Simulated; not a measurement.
# TiAl6 at 6 levels of theory: results, times and hardware

TiAl6 has 7 atoms, and is taken here with a charge of −1 and with spin multiplicity 2. A run at the MP2/def2-TZVPD level (306 basis functions) took 78 s, on 4 threads of an Arm Neoverse V1, building on an earlier run.

Neighbour distances: Ti–Al 2.75 to 2.95 Å, Al–Al 2.52 to 2.80 Å. Single points, run with an electronic-structure code. Settings: def2-TZVPD (306 functions); unrestricted; no search from other starts; started from an earlier run. Each run used 4 threads of an Arm Neoverse V1.

| Method | Energy (hartree) | Correlation energy (hartree) | Wall time | Notes |
| --- | --- | --- | --- | --- |
| LDA | −2295.86698 | – | 11 s |  |
| PBE-D4 | −2303.13343 | – | 25 s | also forces |
| r²SCAN-D4 | −2303.94013 | – | 2.2 min |  |
| PBE0-D4 | −2303.24876 | – | 71 s |  |
| B2PLYP | −2303.19600 | – | 3.1 min | 35 frozen orbitals |
| MP2 | −2300.63215 | −0.72757 | 78 s | 35 frozen orbitals |

No ratio to PBE-D4 is drawn for the higher levels, since the runs differ in settings. ⟨S²⟩ of the unrestricted determinant reaches 3.83, against 0.75 for a pure spin state.

The MP2 run was launched with `dft run in.yaml --threads 4 --pin off --events-out ev --progress --plain --max-ram 4787MiB`.

Each time is the wall time of a single run on a shared host, where other jobs can slow it. The times of the program are those of a development build of December 2026. The results hold for the settings shown, and need not be converged.
